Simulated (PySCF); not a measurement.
# C4H3F3O2 at 2 levels of theory: results, times and hardware

C4H3F3O2 (SMILES C=C(C=O)OC(F)(F)F) has 12 atoms, and is taken here as neutral and with spin multiplicity 1. An NMR calculation at the PBE0/pcSseg-1 level (168 basis functions) took 30 s in PySCF, on 1 thread of an Arm Neoverse V1.

Neighbour distances: C–F 1.33 to 1.34 Å, C–O 1.20 to 1.40 Å, C–C 1.33 to 1.48 Å, C–H 1.08 to 1.10 Å. NMR calculations, run with PySCF 2.14.0 (with in-house routines). Settings: density fitting. Each one ran with 1 thread of an Arm Neoverse V1.
- PBE0 (pcSseg-1, 168 functions; also field gradients and fields on a grid): 30 s; mean C shielding 39.8 ppm, mean H shielding 24.54 ppm, HOMO–LUMO gap 5.90 eV
- ωB97X (ANO-RCC-VDZP, 141 functions): 52 s; mean C shielding 47.5 ppm, mean H shielding 24.64 ppm, HOMO–LUMO gap 10.62 eV

No cost ratio is given, since the runs differ in settings.

Each time is the wall time of a single run on a shared host, where other jobs can slow it. The results hold for the settings shown, and need not be converged.
